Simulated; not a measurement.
What PBE and PBE0 cost for RbK

RbK (SMILES [K][Rb]) has 2 atoms, and is taken here as neutral and with spin multiplicity 1. A run at the PBE0-D4/def2-SVP level (48 basis functions) finished in 0.44 s, on 2 threads of an Intel Xeon Platinum 8488C (Sapphire Rapids). Every run below took under ten seconds.

Neighbour distances: Rb–K 4.16 Å. Single points, computed with an electronic-structure code. Settings: core potential. Hardware for each run: 2 threads of an Intel Xeon Platinum 8488C (Sapphire Rapids).

Method     Basis                    Energy (hartree)  Wall time  Notes
LDA        def2-TZVPP               −622.18416        0.33 s
PBE-D4     def2-TZVPP               −623.79397        0.54 s
r²SCAN-D4  def2-TZVPP               −623.97940        1.2 s
B3LYP-D4   def2-TZVPP               −624.04191        0.72 s
PBE0-D4    def2-SVP (48 functions)  −623.76152        0.44 s
ωB97M-V    def2-TZVPP               −623.92153        2.6 s
B2PLYP     def2-TZVPP               −623.78563        0.99 s     5 frozen orbitals

With matching settings and hardware, ωB97M-V/def2-TZVPP took about 2.3 times as long as r²SCAN-D4/def2-TZVPP. No ratio to r²SCAN-D4/def2-TZVPP is drawn for B3LYP-D4/def2-TZVPP, PBE0-D4/def2-SVP or B2PLYP/def2-TZVPP, because of different settings or a very short run.

The PBE0-D4/def2-SVP run was launched with:
    dft run input.yaml --threads 2 --pin off --max-ram 5120MiB --backend cpu --events-out ev --progress --plain --runs-dir out

Each time is the wall time of a single run on a host shared with other jobs, which makes it rough. The times of the program are those of a development build of December 2026. Unless noted, its times include a search for a lower state from other starts. The results hold for the settings shown, and need not be converged.
